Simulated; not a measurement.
# BSnPH5SF at 2 levels of theory: results, times and hardware

BSnPH5SF (SMILES [F][SnH2][B](P)S) has 10 atoms, and is taken here as neutral and with spin multiplicity 1. A geometry optimisation at the PBE0/def2-SVP level (115 basis functions) finished in 2.1 min, on 2 threads of an Arm Neoverse V1.

Neighbour distances at the start include: Sn–F 1.92 Å, B–Sn 2.19 Å, B–S 1.91 Å, B–P 1.93 Å. Geometry optimisations, computed with an electronic-structure code. Settings: def2-SVP (115 functions); core potential. Each one ran with 2 threads of an Arm Neoverse V1.
- LDA: 68 s; energy −1077.31593 hartree, dipole 2.93 D
- PBE0: 2.1 min; energy −1080.84803 hartree, dipole 3.19 D

No cost ratio is given, because of possibly different numbers of steps.

The PBE0 run was launched with `dft run input.yaml --threads 2 --pin off --max-ram 3072MiB --backend cpu --events-out ev --progress --plain --runs-dir out`.

Each time is the wall time of a single run on a host shared with other jobs, which makes it rough. The times of the program are those of a development build of December 2026. Unless noted, its times include a search for a lower state from other starts. Results belong to these settings; their convergence is not shown here.
